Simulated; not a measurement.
# What PBE and CCSD(T) cost for C2H7BZn

C2H7BZn (SMILES C[B](C)[ZnH]) has 11 atoms, and is taken here as neutral and with spin multiplicity 1. A run at the CCSD(T)/def2-TZVPP level (255 basis functions) took 2.3 min, on 4 threads of an Arm Neoverse V2. Every run below took under five minutes.

Neighbour distances: Zn–B 2.10 Å, B–C 1.57 Å, Zn–H 1.57 Å, C–H 1.09 to 1.10 Å. Single points, run with an electronic-structure code. Each run used 4 threads of an Arm Neoverse V2.

| Method | Basis | Energy (hartree) | Correlation energy (hartree) | HOMO–LUMO gap (eV) | Dipole (D) | Wall time | Notes |
| --- | --- | --- | --- | --- | --- | --- | --- |
| PBE-D4 | def2-TZVPP (255 functions) | −1884.25370 | – | 2.91 | 1.51 | 2.5 s | also forces |
| r²SCAN-D4 | def2-TZVPP (255 functions) | −1884.59426 | – | 3.40 | 1.48 | 4.5 s | also forces |
| PBE0-D4 | def2-TZVPP (255 functions) | −1884.29453 | – | 4.84 | – | 2.7 s |  |
| ωB97M-V | def2-TZVPP (255 functions) | −1884.50934 | – | 8.68 | 1.35 | 11 s | also forces |
| ωB97X-V | def2-TZVPP (255 functions) | −1884.47997 | – | 9.08 | – | 7.0 s |  |
| B2PLYP | def2-TZVPP (255 functions) | −1884.28748 | – | – | – | 4.8 s | 12 frozen orbitals |
| MP2 | def2-QZVPP (481 functions) | −1883.38181 | −1.03736 | – | – | 20 s | 12 frozen orbitals |
| CCSD(T) | def2-TZVPP (255 functions) | −1883.30012 | −1.00161 | – | – | 2.3 min | 12 frozen orbitals |

At the same numerical settings on the same kind of machine, r²SCAN-D4/def2-TZVPP took about 1.8 times as long as PBE-D4/def2-TZVPP, and ωB97M-V/def2-TZVPP about 4.3 times. No ratio to PBE-D4/def2-TZVPP is drawn for the other higher levels, since the runs differ in settings.

The CCSD(T)/def2-TZVPP run was launched with `dft run in.yaml --threads 4 --pin off --events-out ev --progress --plain --max-ram 10444MiB`.

Each time is the wall time of a single run on a shared host, where other jobs can slow it. The program was a development build of December 2026, and later builds may differ in speed. Unless noted, its times include a search for a lower state from other starts. Results belong to these settings; their convergence is not shown here.
